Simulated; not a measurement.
# The cost of calculations on C2H6BBe

C2H6BBe has 10 atoms, and is taken here as neutral and with spin multiplicity 2. A run at the r²SCAN-D4/def2-SVP level (81 basis functions) took 4.8 s, on 1 thread of an Arm Neoverse V1. Every run below took under ten seconds.

Neighbour distances include: C–C 1.29 Å, B–C 1.64 Å, Be–C 1.80 Å, Be–B 2.14 Å. Single points, computed with an electronic-structure code. Settings: unrestricted. Each run used 1 thread of an Arm Neoverse V1.

| Method | Basis | Energy (hartree) | Wall time | Notes |
| --- | --- | --- | --- | --- |
| r²SCAN-D4 | def2-SVP (81 functions) | −119.12274 | 4.8 s | no search from other starts |
| HF | STO-3G (26 functions) | −116.96825 | 0.26 s |  |

No ratio is drawn from the two times, since the runs differ in settings.

The r²SCAN-D4/def2-SVP run was launched with `dft run input.yaml --threads 1 --pin off --max-ram 2610MiB --events-out events.jsonl --progress --plain --runs-dir runs`.

Each time is the wall time of a single run on a host shared with other jobs, which makes it rough. The times of the program are those of a development build of December 2026. Unless noted, its times include a search for a lower state from other starts. The results hold for the settings shown, and need not be converged.
